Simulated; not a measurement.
# Timings for InGaNH2: r²SCAN, CCSD(T) and more

InGaNH2 (SMILES [Ga][N-][InH2]) has 5 atoms, and is taken here with a charge of −1 and with spin multiplicity 1. A run at the CCSD(T)/def2-SVPD level (106 basis functions) finished in 8.4 s, on 1 thread of an AMD EPYC 9R45 (Zen 5). Every run below took under ten seconds.

Neighbour distances: In–N 1.99 Å, Ga–N 1.79 Å, In–H 1.78 Å. Single points, computed with an electronic-structure code. Settings: core potential. Each run used 1 thread of an AMD EPYC 9R45 (Zen 5).

| Method | Basis | Energy (hartree) | Correlation energy (hartree) | Wall time | Notes |
| --- | --- | --- | --- | --- | --- |
| MP2 | def2-TZVPPD (181 functions) | −2168.81858 | −0.75049 | 2.9 s | 14 frozen orbitals |
| CCSD(T) | def2-SVPD (106 functions) | −2168.29118 | −0.54377 | 8.4 s | 14 frozen orbitals |

No ratio is drawn from the two times, since the runs differ in settings.

Another geometry was used too. Neighbour distances: In–N 1.99 Å, Ga–N 1.75 Å, In–H 1.83 Å. Single point, computed with an electronic-structure code. Settings: def2-SVPD (106 functions); no search from other starts; core potential. r²SCAN-D4 took 1.2 s on 1 thread of an AMD EPYC 9R45 (Zen 5). Result: energy −2170.69014 hartree, HOMO–LUMO gap 2.88 eV.

The CCSD(T)/def2-SVPD run was launched with `dft run input.yaml --threads 1 --pin off --max-ram 2610MiB --events-out events.jsonl --progress --plain --runs-dir runs`.

Times are wall-clock times, each measured once on a shared host, where other jobs can slow it. The program was a development build of December 2026, and later builds may differ in speed. Unless noted, its times include a search for a lower state from other starts. Results belong to these settings; their convergence is not shown here.
